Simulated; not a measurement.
How long does CCSD(T) take for C2H10AlN3?

C2H10AlN3 (SMILES C[N](C)[Al]([NH2])[NH2]) has 16 atoms, and is taken here as neutral and with spin multiplicity 1. A run at the CCSD(T)/def2-SVP level (138 basis functions) needed 17 s, on 4 threads of an Arm Neoverse V2.

Neighbour distances: Al–N 1.77 to 1.78 Å, C–N 1.44 Å, N–H 1.01 Å, C–H 1.09 to 1.10 Å. Single points, run with an electronic-structure code. Each run used 4 threads of an Arm Neoverse V2.

Method     Basis                       Energy (hartree)  Correlation energy (hartree)  HOMO–LUMO gap (eV)  Dipole (D)  Wall time  Notes
BLYP-D4    def2-TZVPP (337 functions)  −489.05281        –                             4.01                –           3.3 s
revPBE-D4  def2-TZVPP (337 functions)  −489.02681        –                             4.15                –           3.2 s
B97M-V     def2-TZVPP (337 functions)  −489.04490        –                             4.56                –           14 s
r²SCAN-D4  def2-TZVPP (337 functions)  −488.96360        –                             4.84                0.58        7.5 s      also forces
BHLYP-D4   def2-TZVPP (337 functions)  −488.99864        –                             8.09                –           4.7 s
HSE06-D4   def2-TZVPP (337 functions)  −488.71121        –                             5.43                –           5.0 s
PBE0-D4    def2-TZVPP (337 functions)  −488.73175        –                             6.19                –           4.3 s
B2PLYP     def2-TZVPP (337 functions)  −488.80856        –                             –                   –           9.0 s      10 frozen orbitals
MP2        def2-TZVPP (337 functions)  −488.11103        −1.07402                      –                   –           6.0 s      10 frozen orbitals
RPA@PBE    def2-TZVPP (337 functions)  −488.72880        −1.75300                      –                   –           12 s       10 frozen orbitals
CCSD(T)    def2-SVP (138 functions)    −487.61137        −0.94934                      –                   –           17 s       10 frozen orbitals

At the same numerical settings on the same kind of machine, B2PLYP/def2-TZVPP took about 2.8 times as long as BLYP-D4/def2-TZVPP, MP2/def2-TZVPP about 1.8 times and RPA@PBE/def2-TZVPP about 3.5 times. No ratio to BLYP-D4/def2-TZVPP is drawn for r²SCAN-D4/def2-TZVPP or CCSD(T)/def2-SVP, since the runs differ in settings.

The CCSD(T)/def2-SVP run was launched with:
    dft run in.yaml --threads 4 --pin off --events-out ev --progress --plain --max-ram 11315MiB

Each time is the wall time of a single run on a shared host, where other jobs can slow it. The times of the program are those of a development build of December 2026. Unless noted, its times include a search for a lower state from other starts. The results hold for the settings shown, and need not be converged.
